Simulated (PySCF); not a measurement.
# C8H13FO2 at 2 levels of theory: results, times and hardware

C8H13FO2 (SMILES COC1CC2(CF)CCC1O2) has 24 atoms, and is taken here as neutral and with spin multiplicity 1. An NMR calculation at the ωB97X-D/pcSseg-1 level (252 basis functions) took 82 s in PySCF, on 1 thread of an Arm Neoverse V1. Every run below took under five minutes.

Neighbour distances: C–F 1.37 Å, C–O 1.41 to 1.42 Å, C–C 1.52 to 1.55 Å, C–H 1.09 Å. NMR calculation, computed with PySCF 2.14.0 (with in-house routines). Settings: pcSseg-1 (252 functions); density fitting; continuum solvent, acetonitrile. ωB97X-D took 82 s on 1 thread of an Arm Neoverse V1. Result: mean C shielding 125.4 ppm, mean H shielding 28.77 ppm, HOMO–LUMO gap 12.21 eV.

Another geometry was used too. Neighbour distances: C–F 1.37 Å, C–O 1.41 to 1.42 Å, C–C 1.52 to 1.55 Å, C–H 1.09 to 1.10 Å. Single point, run with PySCF 2.14.0 (with in-house routines). Settings: def2-SVP (219 functions); density fitting; continuum solvent, chloroform. BLYP took 21 s on 1 thread of an Arm Neoverse V1. Result: energy −562.29380 hartree, HOMO–LUMO gap 6.29 eV, dipole 1.96 D.

Each time is the wall time of a single run on a host shared with other jobs, which makes it rough. The results hold for the settings shown, and need not be converged.
